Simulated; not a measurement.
# The cost of calculations on CsLu4Zr2

The system is a crystal of composition CsLu4Zr2. A run at the r²SCAN level (7 atoms, 8×8×4 k mesh) took 68 s, on 1 thread of an Intel Xeon 6975P-C (Granite Rapids).

Cell: 7 atoms, space group P4/mmm, edges of 4.546, 4.546 and 12.161 Å, angles of 90°, 35.90 Å³ per atom. Single points with forces and stress, computed with an electronic-structure code. Settings: an 8×8×4 k mesh; no spin polarisation. Hardware for each run: 1 thread of an Intel Xeon 6975P-C (Granite Rapids).

| Method | Basis | Gap (eV) | Pressure (GPa) | Largest force (eV/Å) | Wall time | Notes |
| --- | --- | --- | --- | --- | --- | --- |
| PBE | PAW, 420 eV | none | 0.0 | 0.005 | 2.5 min | also bands on a path, DOS, Bader charges, populations and fields on a grid |
| r²SCAN | PAW, 500 eV | none | −0.2 | 0.079 | 68 s |  |

No ratio is drawn from the two times, since the runs differ in settings.

The r²SCAN run was launched with `dft run input.yaml --threads 1 --pin off --max-ram 2560MiB --backend cpu --events-out ev --progress --plain --runs-dir out`.

Times are wall-clock times, each measured once on a shared host, where other jobs can slow it. The program was a development build of December 2026, and later builds may differ in speed. Results belong to these settings; their convergence is not shown here.
